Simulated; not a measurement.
# The cost of calculations on B8N8

B8N8 has 16 atoms, and is taken here with a charge of +1 and with spin multiplicity 2. A run at the PBE0-D4/def2-TZVP level (496 basis functions) needed 10 s, on one NVIDIA H100 GPU and 2 threads of an AMD EPYC 7R13 (Zen 3).

Neighbour distances: B–N 1.30 to 1.55 Å, B–B 1.83 to 1.88 Å. Single points, computed with an electronic-structure code. Settings: def2-TZVP (496 functions); unrestricted; no search from other starts; density fitting. Hardware for each run: one NVIDIA H100 GPU and 2 threads of an AMD EPYC 7R13 (Zen 3).

| Method | Energy (hartree) | Wall time | Notes |
| --- | --- | --- | --- |
| PBE-D4 | −636.21137 | 9.0 s | started from an earlier run |
| PBE0-D4 | −636.22508 | 10 s |  |
| ωB97M-V | −636.81783 | 9.0 s | started from an earlier run |

No ratio to PBE-D4 is drawn for PBE0-D4 or ωB97M-V, because of different settings or a start from an earlier run. A busy host probably lengthened the run of PBE0-D4.

The PBE0-D4 run was launched with `dft run in.yaml --threads 2 --pin off --events-out ev --progress --plain --max-ram 20480MiB --backend cuda --devices 0, --max-vram 18GiB`.

Each time is the wall time of a single run on a shared host, where other jobs can slow it. Other jobs may have used the GPU too. The times of the program are those of a development build of December 2026. The results hold for the settings shown, and need not be converged.
